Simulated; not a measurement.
# The cost of calculations on C3H2FMg

C3H2FMg has 7 atoms, and is taken here with a charge of +1 and with spin multiplicity 1. A run at the r²SCAN-D4/def2-SVP level (84 basis functions) finished in 2.0 s, on 1 thread of an Arm Neoverse V2.

Neighbour distances include: Mg–C 2.19 to 2.59 Å, C–F 1.29 Å, C–C 1.35 to 1.41 Å, Mg–H 1.55 Å. Single points, run with an electronic-structure code. Each run used 1 thread of an Arm Neoverse V2.
- r²SCAN-D4 (def2-SVP, 84 functions; no search from other starts): 2.0 s; energy −414.64475 hartree
- HF (STO-3G, 31 functions): 0.14 s; energy −408.22821 hartree

No ratio is drawn from the two times, since the runs differ in settings.

The r²SCAN-D4/def2-SVP run was launched with `dft run input.yaml --threads 1 --pin off --max-ram 2610MiB --events-out events.jsonl --progress --plain --runs-dir runs`.

Each time is the wall time of a single run on a host shared with other jobs, which makes it rough. The times of the program are those of a development build of December 2026. Unless noted, its times include a search for a lower state from other starts. Results belong to these settings; their convergence is not shown here.
